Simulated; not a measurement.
How long does CCSD(T) take for CHSeSi?

CHSeSi has 4 atoms, and is taken here as neutral and with spin multiplicity 2. A run at the CCSD(T)/def2-TZVPP level (135 basis functions) took 31 s, on 2 threads of an Intel Xeon 6975P-C (Granite Rapids). Every run below took under a minute.

Neighbour distances: C–Se 1.78 Å, Si–C 1.68 Å, Se–H 1.49 Å. Single points, run with an electronic-structure code. Settings: def2-TZVPP (135 functions); unrestricted. Hardware for each run: 2 threads of an Intel Xeon 6975P-C (Granite Rapids).

Method     Energy (hartree)  Correlation energy (hartree)  Wall time  Notes
PBE-D4     −2729.10716       –                             2.0 s
r²SCAN-D4  −2729.59484       –                             4.4 s
B3LYP-D4   −2729.71762       –                             3.7 s
PBE0-D4    −2729.20238       –                             2.6 s
ωB97M-V    −2729.48600       –                             12 s
CCSD(T)    −2727.68464       −0.55514                      31 s       15 frozen orbitals

No ratio to PBE-D4 is drawn for the higher levels, because of different settings or searches for a lower state.

The CCSD(T) run was launched with:
    dft run in.yaml --threads 2 --pin off --events-out ev --progress --plain --max-ram 4352MiB

Each time is the wall time of a single run on a host shared with other jobs, which makes it rough. The times of the program are those of a development build of December 2026. Unless noted, its times include a search for a lower state from other starts. The results hold for the settings shown, and need not be converged.
